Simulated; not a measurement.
# C4H9BS at 2 levels of theory: results, times and hardware

C4H9BS (SMILES BSCCC=C) has 15 atoms, and is taken here as neutral and with spin multiplicity 1. A run at the r²SCAN-D4/def2-SVP level (133 basis functions) finished in 1.7 s, on 4 threads of an Arm Neoverse V1. Every run below took under ten seconds.

Neighbour distances include: C–S 1.84 Å, B–S 1.74 Å, C–C 1.32 to 1.52 Å, C–H 1.08 to 1.09 Å. Single points, computed with an electronic-structure code. Hardware for each run: 4 threads of an Arm Neoverse V1.
- r²SCAN-D4 (def2-SVP, 133 functions; no search from other starts): 1.7 s; energy −580.46296 hartree
- HF (STO-3G, 43 functions): 0.16 s; energy −572.39747 hartree

No ratio is drawn from the two times, since the runs differ in settings.

The r²SCAN-D4/def2-SVP run was launched with `dft run input.yaml --threads 4 --pin off --max-ram 7830MiB --events-out events.jsonl --progress --plain --runs-dir runs`.

Times are wall-clock times, each measured once on a shared host, where other jobs can slow it. The program was a development build of December 2026, and later builds may differ in speed. Unless noted, its times include a search for a lower state from other starts. Results belong to these settings; their convergence is not shown here.
